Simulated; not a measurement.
# What r²SCAN and CCSD(T) cost for C2H7Ge2N

C2H7Ge2N (SMILES N#C[CH]([GeH3])[GeH3]) has 12 atoms, and is taken here as neutral and with spin multiplicity 1. A run at the CCSD(T)/def2-SVP level (141 basis functions) took 44 s, on 2 threads of an Intel Xeon at 2.7 GHz.

Neighbour distances include: Ge–C 1.99 Å, C–N 1.16 Å, C–C 1.44 Å, Ge–H 1.54 Å. Single points, run with an electronic-structure code. Hardware for each run: 2 threads of an Intel Xeon at 2.7 GHz.
- MP2 (def2-TZVPP, 287 functions; 21 frozen orbitals): 17 s; energy −4286.06159 hartree, correlation energy −1.03776 hartree
- CCSD(T) (def2-SVP, 141 functions; 21 frozen orbitals): 44 s; energy −4285.29774 hartree, correlation energy −0.95445 hartree

No cost ratio is given, since the runs differ in settings.

Another geometry was used too. Neighbour distances include: Ge–C 1.99 Å, C–N 1.15 Å, C–C 1.42 Å, Ge–H 1.49 to 1.50 Å. Single point, computed with an electronic-structure code. Settings: def2-SVP (141 functions); no search from other starts. r²SCAN-D4 took 2.6 s on 2 threads of an Intel Xeon at 2.7 GHz. Result: energy −4288.43153 hartree.

The CCSD(T)/def2-SVP run was launched with `dft run input.yaml --threads 2 --pin off --max-ram 5220MiB --events-out events.jsonl --progress --plain --runs-dir runs`.

Each time is the wall time of a single run on a shared host, where other jobs can slow it. The times of the program are those of a development build of December 2026. Unless noted, its times include a search for a lower state from other starts. The results hold for the settings shown, and need not be converged.
